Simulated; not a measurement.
# What HF and r²SCAN cost for CH4FGeSn

CH4FGeSn (SMILES [CH3][Ge]#[Sn][F].[H+]) has 8 atoms, and is taken here with a charge of +1 and with spin multiplicity 1. A run at the r²SCAN-D4/def2-SVP level (106 basis functions) took 1.3 s, on 2 threads of an Intel Xeon 6975P-C (Granite Rapids). Every run below took under ten seconds.

Neighbour distances: Sn–Ge 2.99 Å, Sn–F 2.12 Å, Ge–C 1.99 Å, C–H 1.09 to 1.10 Å. No bond of normal length joins CH3FGeSn and H, which come within 2.03 Å. Single points, computed with an electronic-structure code. Hardware for each run: 2 threads of an Intel Xeon 6975P-C (Granite Rapids).
- r²SCAN-D4 (def2-SVP, 106 functions; no search from other starts; core potential): 1.3 s; energy −2431.03443 hartree, HOMO–LUMO gap 2.31 eV
- HF (STO-3G, 59 functions): 0.56 s; energy −8152.55244 hartree

No cost ratio is given, since the runs differ in settings.

The r²SCAN-D4/def2-SVP run was launched with `dft run input.yaml --threads 2 --pin off --max-ram 4350MiB --events-out events.jsonl --progress --plain --runs-dir runs`.

Each time is the wall time of a single run on a host shared with other jobs, which makes it rough. The times of the program are those of a development build of December 2026. Unless noted, its times include a search for a lower state from other starts. Results belong to these settings; their convergence is not shown here.
